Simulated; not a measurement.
# What HF and r²SCAN cost for B3SiN4H9

B3SiN4H9 (SMILES NN1BNBN([SiH3])B1) has 17 atoms, and is taken here as neutral and with spin multiplicity 1. A run at the r²SCAN-D4/def2-SVP level (161 basis functions) took 9.0 s, on 2 threads of an AMD EPYC (Zen 3). Every run below took under ten seconds.

Neighbour distances include: Si–N 1.75 Å, N–N 1.43 Å, B–N 1.41 to 1.43 Å, Si–H 1.46 to 1.47 Å. Single points, run with an electronic-structure code. Hardware for each run: 2 threads of an AMD EPYC (Zen 3).
- r²SCAN-D4 (def2-SVP, 161 functions; no search from other starts): 9.0 s; energy −588.16247 hartree, HOMO–LUMO gap 4.57 eV
- HF (STO-3G, 53 functions): 1.2 s; energy −579.22805 hartree

No cost ratio is given, since the runs differ in settings.

The r²SCAN-D4/def2-SVP run was launched with `dft run input.yaml --threads 2 --pin off --max-ram 5220MiB --events-out events.jsonl --progress --plain --runs-dir runs`.

Times are wall-clock times, each measured once on a shared host, where other jobs can slow it. The times of the program are those of a development build of December 2026. Unless noted, its times include a search for a lower state from other starts. The results hold for the settings shown, and need not be converged.
